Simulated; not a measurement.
Al3As4 at 3 levels of theory: results, times and hardware

Al3As4 has 7 atoms, and is taken here as neutral and with spin multiplicity 2. A run at the PBE0-D4/def2-TZVP level (303 basis functions) took 57 s, on 4 threads of an Arm Neoverse V1, building on an earlier run. Every run below took under a minute.

Neighbour distances: As–As 2.69 Å, Al–As 2.38 to 2.67 Å, Al–Al 2.67 to 3.02 Å. Single points, run with an electronic-structure code. Settings: def2-TZVP (303 functions); unrestricted; no search from other starts; started from an earlier run. Hardware for each run: 4 threads of an Arm Neoverse V1.

Method     Energy (hartree)  Dipole (D)  Wall time  Notes
PBE-D4     −9669.27393       1.01        20 s       also forces
r²SCAN-D4  −9670.87895       –           47 s
PBE0-D4    −9669.57776       –           57 s

No ratio to PBE-D4 is drawn for r²SCAN-D4 or PBE0-D4, since the runs differ in settings. ⟨S²⟩ of the unrestricted determinant reaches 0.91, against 0.75 for a pure spin state.

The PBE0-D4 run was launched with:
    dft run in.yaml --threads 4 --pin off --events-out ev --progress --plain --max-ram 6963MiB

Times are wall-clock times, each measured once on a shared host, where other jobs can slow it. The times of the program are those of a development build of December 2026. Results belong to these settings; their convergence is not shown here.
